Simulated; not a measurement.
# CH5Cl2FGeSi at 4 levels of theory: results, times and hardware

CH5Cl2FGeSi (SMILES C[Si](F)(Cl)[GeH2][Cl]) has 11 atoms, and is taken here as neutral and with spin multiplicity 1. A run at the CCSD(T)/def2-SVP level (139 basis functions) finished in 19 s, on 2 threads of an AMD EPYC 9R45 (Zen 5).

Neighbour distances include: Ge–Cl 2.18 Å, Ge–Si 2.38 Å, Si–Cl 2.06 Å, Si–F 1.63 Å. Single points, computed with an electronic-structure code. Each one ran with 2 threads of an AMD EPYC 9R45 (Zen 5).
- PBE0 (def2-SVPD, 199 functions; also forces): 6.3 s; energy −3426.47915 hartree, HOMO–LUMO gap 7.07 eV, dipole 1.46 D
- MP2 (def2-TZVPP, 306 functions; 26 frozen orbitals): 7.8 s; energy −3424.97830 hartree, correlation energy −1.17422 hartree
- CCSD(T) (def2-SVP, 139 functions; 26 frozen orbitals): 19 s; energy −3423.92711 hartree, correlation energy −0.98738 hartree

No ratio to PBE0/def2-SVPD is drawn for MP2/def2-TZVPP or CCSD(T)/def2-SVP, since the runs differ in settings.

Another geometry was used too. Neighbour distances include: Ge–Cl 2.10 Å, Ge–Si 2.35 Å, Si–Cl 2.00 Å, Si–F 1.62 Å. Single point, computed with an electronic-structure code. Settings: def2-SVP (139 functions); no search from other starts. r²SCAN-D4 took 1.8 s on 2 threads of an AMD EPYC 9R45 (Zen 5). Result: energy −3427.12200 hartree.

The CCSD(T)/def2-SVP run was launched with `dft run input.yaml --threads 2 --pin off --max-ram 4350MiB --events-out events.jsonl --progress --plain --runs-dir runs`.

Times are wall-clock times, each measured once on a shared host, where other jobs can slow it. The times of the program are those of a development build of December 2026. Unless noted, its times include a search for a lower state from other starts. The results hold for the settings shown, and need not be converged.
